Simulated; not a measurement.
# Sn9N at 3 levels of theory: results, times and hardware

Sn9N has 10 atoms, and is taken here with a charge of +1 and with spin multiplicity 3, which need not be its ground state. A run at the PBE0-D4/def2-SVP level (248 basis functions) needed 1.9 min, on 4 threads of an Arm Neoverse V2.

Neighbour distances: Sn–Sn 3.01 to 3.21 Å, Sn–N 2.27 Å. Single points, run with an electronic-structure code. Settings: def2-SVP (248 functions); unrestricted; no search from other starts; core potential. Each run used 4 threads of an Arm Neoverse V2.
- PBE-D4 (started from an earlier run): 55 s; energy −1983.52838 hartree
- r²SCAN-D4 (started from an earlier run): 2.6 min; energy −1984.22882 hartree
- PBE0-D4: 1.9 min; energy −1983.55247 hartree

No ratio to PBE-D4 is drawn for r²SCAN-D4 or PBE0-D4, because of different settings or a start from an earlier run.

The PBE0-D4 run was launched with `dft run in.yaml --threads 4 --pin off --events-out ev --progress --plain --max-ram 6963MiB`.

Each time is the wall time of a single run on a host shared with other jobs, which makes it rough. The times of the program are those of a development build of December 2026. Results belong to these settings; their convergence is not shown here.
